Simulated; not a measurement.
# How long does r²SCAN take for C16O31?

The system is a supercell of composition C16O31 with a charge of +2 per cell. A run at the r²SCAN level (47 atoms, 3×3×3 k mesh) took 3.4 min, on 1 thread of an Intel Xeon 6975P-C (Granite Rapids). Every run below took under ten minutes.

Starting cell: 47 atoms, edges of 8.454, 8.454 and 9.376 Å, angles of 90°, 14.26 Å³ per atom. Relaxation of the atoms, run with an electronic-structure code. Further output: populations, fields on a grid and field gradients. Settings: plane waves to 420 eV with PAW; a 2×2×2 k mesh; no spin polarisation. PBE took 5.6 min on 1 thread of an AMD EPYC 7R13 (Zen 3). Result: no gap.

Another structure of this composition: 47 atoms, edges of 9.521 Å, angles of 109.5°, 14.14 Å³ per atom. Single point with forces, stress, populations and field gradients, computed with an electronic-structure code. Settings: plane waves to 500 eV with PAW; a 3×3×3 k mesh; no spin polarisation. r²SCAN took 3.4 min on 1 thread of an Intel Xeon 6975P-C (Granite Rapids). Result: no gap, largest force 0.908 eV/Å.

The forces show that the atoms are well away from equilibrium.

The r²SCAN run was launched with `dft run input.yaml --threads 1 --pin off --max-ram 3072MiB --backend cpu --events-out ev --progress --plain --runs-dir out`.

Times are wall-clock times, each measured once on a host shared with other jobs, which makes it rough. The times of the program are those of a development build of December 2026. The results hold for the settings shown, and need not be converged.
